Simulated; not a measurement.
# The cost of calculations on GeSe6

GeSe6 has 7 atoms, and is taken here as neutral and with spin multiplicity 1. A run at the RPA@PBE/def2-SVP level (224 basis functions) needed 15 s, on 4 threads of an Arm Neoverse V1, building on an earlier run. Every run below took under five minutes.

Neighbour distances: Se–Se 2.38 to 2.39 Å, Ge–Se 2.35 to 2.37 Å. Single points, computed with an electronic-structure code. Settings: no search from other starts. Hardware for each run: 4 threads of an Arm Neoverse V1.

| Method | Basis | Energy (hartree) | Correlation energy (hartree) | HOMO–LUMO gap (eV) | Wall time | Notes |
| --- | --- | --- | --- | --- | --- | --- |
| PBE-D4 | def2-SVP (224 functions) | −16482.03300 | – | 1.29 | 4.2 s | started from an earlier run |
| r²SCAN-D4 | def2-TZVP (336 functions) | −16486.43166 | – | 1.58 | 18 s | started from an earlier run |
| HF | STO-3G (126 functions) | −16293.34213 | – | 10.79 | 2.5 s |  |
| B3LYP-D4 | def2-TZVP (336 functions) | −16486.76889 | – | 2.67 | 27 s | started from an earlier run |
| PBE0-D4 | def2-SVP (224 functions) | −16482.52455 | – | 3.11 | 13 s | started from an earlier run |
| PBE-QIDH | 6-31G* (224 functions) | −16480.22556 | – | – | 61 s | 63 frozen orbitals; also forces |
| MP2 | def2-SVP (224 functions) | −16474.11363 | −1.60367 | – | 17 s | 63 frozen orbitals; started from an earlier run |
| RPA@PBE | def2-SVP (224 functions) | −16474.65932 | −2.27258 | – | 15 s | 63 frozen orbitals; started from an earlier run |

No ratio to PBE-D4/def2-SVP is drawn for the higher levels, because of different settings or a start from an earlier run.

The RPA@PBE/def2-SVP run was launched with `dft run in.yaml --threads 4 --pin off --events-out ev --progress --plain --max-ram 4787MiB`.

Times are wall-clock times, each measured once on a host shared with other jobs, which makes it rough. The program was a development build of December 2026, and later builds may differ in speed. Results belong to these settings; their convergence is not shown here.
